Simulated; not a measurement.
# How long does r²SCAN take for HfMoO4?

The system is a crystal of composition HfMoO4. A run at the r²SCAN level (6 atoms, 10×10×8 k mesh) took 56 s, on 1 thread of an Intel Xeon 6975P-C (Granite Rapids). Every run below took under five minutes.

Cell: 6 atoms, space group P4/mmm, edges of 3.560, 3.560 and 5.021 Å, angles of 90°, 10.60 Å³ per atom. Single points with forces, stress and populations, computed with an electronic-structure code. Settings: a 10×10×8 k mesh; spin-polarised. Hardware for each run: 1 thread of an Intel Xeon 6975P-C (Granite Rapids).
- PBE (plane waves to 420 eV with PAW; also bands on a path, DOS, Bader charges and fields on a grid): 83 s; gap 0.52 eV, pressure 0.0 GPa, largest force 0.000 eV/Å, net moment 2.00 μB
- r²SCAN (plane waves to 500 eV with PAW): 56 s; gap 1.30 eV, pressure −5.4 GPa, largest force 0.076 eV/Å, net moment 2.00 μB

No ratio is drawn from the two times, since the runs differ in settings.

The r²SCAN run was launched with `dft run input.yaml --threads 1 --pin off --max-ram 2560MiB --backend cpu --events-out ev --progress --plain --runs-dir out`.

Times are wall-clock times, each measured once on a shared host, where other jobs can slow it. The times of the program are those of a development build of December 2026. With spin, its times can include a search for a lower state. Gaps are read on the k mesh, which can miss the band edges. Some runs may not have reached the lowest state. Results belong to these settings; their convergence is not shown here.
